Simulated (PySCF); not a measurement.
# Timings for C4H9F3Si2: B97-2 and PBE0

C4H9F3Si2 (SMILES FC(F)(F)C1C[SiH2][SiH2]C1) has 18 atoms, and is taken here as neutral and with spin multiplicity 1. An NMR calculation at the PBE0/pcSseg-1 level (212 basis functions) took 40 s in PySCF, on 1 thread of an Arm Neoverse V2. Every run below took under a minute.

Neighbour distances include: Si–Si 2.34 Å, Si–C 1.92 Å, C–F 1.34 to 1.35 Å, C–C 1.51 to 1.54 Å. NMR calculations, run with PySCF 2.14.0 (with in-house routines). Settings: pcSseg-1 (212 functions); density fitting. Each run used 1 thread of an Arm Neoverse V2.

| Method | Mean C shielding (ppm) | Mean H shielding (ppm) | HOMO–LUMO gap (eV) | Wall time | Notes |
| --- | --- | --- | --- | --- | --- |
| B97-2 | 133.9 | 28.90 | 7.79 | 44 s |  |
| PBE0 | 134.3 | 28.75 | 8.00 | 40 s | also field gradients |

No cost ratio is given, since the runs differ in settings.

Each time is the wall time of a single run on a host shared with other jobs, which makes it rough. Results belong to these settings; their convergence is not shown here.
